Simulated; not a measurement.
# Timings for Y2Cr: PBEsol and r²SCAN

The system is a crystal of composition Y2Cr. A relaxation of cell and atoms at the r²SCAN level (6 atoms, 12×12×6 k mesh) finished in 14 min, on 1 thread of an Arm Neoverse V2.

Starting cell: 6 atoms, space group P6_3/mmc, edges of 5.369, 5.369 and 6.751 Å, angles of 90°, 90° and 120°, 28.09 Å³ per atom. Relaxation of cell and atoms, run with an electronic-structure code. Further output: populations. Settings: plane waves to 500 eV with PAW; a 12×12×6 k mesh; spin-polarised. r²SCAN took 14 min on 1 thread of an Arm Neoverse V2. Result: relaxed volume 27.20 Å³/atom, no gap, net moment 5.68 μB.

Starting cell: 6 atoms, space group P6_3/mmc, edges of 5.306, 5.306 and 6.626 Å, angles of 90°, 90° and 120°, 26.92 Å³ per atom. Relaxation of cell and atoms, computed with an electronic-structure code. Further output: populations. Settings: plane waves to 420 eV with PAW; a 12×12×6 k mesh; spin-polarised. PBEsol took 8.4 min on 1 thread of an Arm Neoverse V1. Result: relaxed volume 24.71 Å³/atom, no gap, net moment 5.31 μB.

The r²SCAN run was launched with `dft run input.yaml --threads 1 --pin off --max-ram 2560MiB --backend cpu --events-out ev --progress --plain --runs-dir out`.

Each time is the wall time of a single run on a shared host, where other jobs can slow it. The times of the program are those of a development build of December 2026. With spin, its times can include a search for a lower state. Some runs may not have reached the lowest state. The results hold for the settings shown, and need not be converged.
